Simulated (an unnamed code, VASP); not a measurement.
# How long does r²SCAN take for CsLi2Cl3?

The system is a crystal of composition CsLi2Cl3. A relaxation of cell and atoms at the r²SCAN+rVV10 level (6 atoms, 12×12×2 k mesh) needed 2.2 h in VASP, with 1 MPI rank on an AMD EPYC (Zen 5).

Starting cell: 6 atoms, space group P-3m1, edges of 3.897, 3.897 and 10.334 Å, angles of 90°, 90° and 120°, 22.65 Å³ per atom. Relaxation of cell and atoms, computed with VASP 6.6.1. Settings: plane waves to 830 eV with PAW (Cl, Cs_sv, Li_sv); a 12×12×2 k mesh; no spin polarisation. r²SCAN+rVV10 took 2.2 h with 1 MPI rank on an AMD EPYC (Zen 5). Result: relaxed volume 22.76 Å³/atom, gap 4.48 eV.

The time of r²SCAN+rVV10 includes a first relaxation with PBE, which took 9.1 min.

Starting cell: 6 atoms, space group P1, edges of 3.820, 3.883 and 10.528 Å, angles of 90.6°, 89.5° and 118.7°, 22.82 Å³ per atom. Relaxation of cell and atoms, computed with the unnamed code. Settings: plane waves to 420 eV with PAW; a 6×6×2 k mesh; no spin polarisation; PBEsol. Result: relaxed volume 22.64 Å³/atom, gap 4.12 eV.

Each step of the r²SCAN+rVV10 run was launched with `mpirun -np 1 vasp_std > vasp.out`.

Each time is the wall time of a single run on a host shared with other jobs, which makes it rough. Gaps are read on the k mesh, which can miss the band edges. Results belong to these settings; their convergence is not shown here.
